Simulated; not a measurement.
C2H8BMgS: results and run times by method

C2H8BMgS has 13 atoms, and is taken here with a charge of +1 and with spin multiplicity 1. A run at the r²SCAN-D4/def2-SVP level (118 basis functions) needed 2.0 s, on 2 threads of an Arm Neoverse V2. Every run below took under ten seconds.

Neighbour distances include: B–S 1.70 Å, Mg–C 2.31 to 2.68 Å, Mg–B 2.76 Å, B–C 1.41 Å. Single points, run with an electronic-structure code. Hardware for each run: 2 threads of an Arm Neoverse V2.

Method     Basis                     Energy (hartree)  Wall time  Notes
r²SCAN-D4  def2-SVP (118 functions)  −703.48946        2.0 s      no search from other starts
HF         STO-3G (41 functions)     −693.97303        0.14 s

No cost ratio is given, since the runs differ in settings.

The r²SCAN-D4/def2-SVP run was launched with:
    dft run input.yaml --threads 2 --pin off --max-ram 4350MiB --events-out events.jsonl --progress --plain --runs-dir runs

Times are wall-clock times, each measured once on a shared host, where other jobs can slow it. The program was a development build of December 2026, and later builds may differ in speed. Unless noted, its times include a search for a lower state from other starts. The results hold for the settings shown, and need not be converged.
